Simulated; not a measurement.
# How long does CCSD(T) take for BH3ClF?

BH3ClF has 6 atoms, and is taken here as neutral and with spin multiplicity 1. A run at the CCSD(T)/def2-TZVPP level (146 basis functions) finished in 9.0 s, on 2 threads of an Intel Xeon Platinum 8488C (Sapphire Rapids).

Neighbour distances: B–F 1.33 Å, Cl–H 1.28 Å, B–H 1.20 Å. No bond of normal length joins BH2F and HCl, which come within 2.80 Å. Single points, run with an electronic-structure code. Hardware for each run: 2 threads of an Intel Xeon Platinum 8488C (Sapphire Rapids).

| Method | Basis | Energy (hartree) | Correlation energy (hartree) | HOMO–LUMO gap (eV) | Wall time | Notes |
| --- | --- | --- | --- | --- | --- | --- |
| BLYP-D4 | def2-TZVPP (146 functions) | −586.77674 | – | – | 0.80 s |  |
| PBE-D4 | def2-TZVPP (146 functions) | −586.46480 | – | – | 0.85 s |  |
| B97M-V | def2-TZVPP (146 functions) | −586.65162 | – | – | 2.8 s |  |
| r²SCAN-D4 | def2-TZVPP (146 functions) | −586.70538 | – | – | 1.3 s |  |
| HF | STO-3G (22 functions) | −578.73723 | – | – | 0.10 s |  |
| B3LYP-D4 | def2-TZVPP (146 functions) | −586.83011 | – | – | 1.0 s |  |
| PBE0-D4 | def2-TZVPP (146 functions) | −586.51132 | – | 8.37 | 1.1 s |  |
| ωB97M-V | def2-TZVPP (146 functions) | −586.72843 | – | – | 2.7 s |  |
| B2PLYP | def2-TZVPP (146 functions) | −586.58935 | – | – | 1.7 s | 7 frozen orbitals |
| MP2 | def2-QZVPP (274 functions) | −586.11118 | −0.61392 | – | 4.9 s | 7 frozen orbitals |
| RPA@PBE | def2-TZVPP (146 functions) | −586.37122 | −0.92700 | – | 1.6 s | 7 frozen orbitals |
| CCSD(T) | def2-TZVPP (146 functions) | −586.09408 | −0.61560 | – | 9.0 s | 7 frozen orbitals |

With matching settings and hardware, B2PLYP/def2-TZVPP took about 0.62 times as long as B97M-V/def2-TZVPP, RPA@PBE/def2-TZVPP about 0.56 times and CCSD(T)/def2-TZVPP about 3.3 times. A ratio under one can come from fewer iterations or a quieter host. No ratio to B97M-V/def2-TZVPP is drawn for MP2/def2-QZVPP, since the runs differ in settings.

The CCSD(T)/def2-TZVPP run was launched with `dft run in.yaml --threads 2 --pin off --events-out ev --progress --plain --max-ram 4352MiB`.

Times are wall-clock times, each measured once on a shared host, where other jobs can slow it. The program was a development build of December 2026, and later builds may differ in speed. Unless noted, its times include a search for a lower state from other starts. The results hold for the settings shown, and need not be converged.
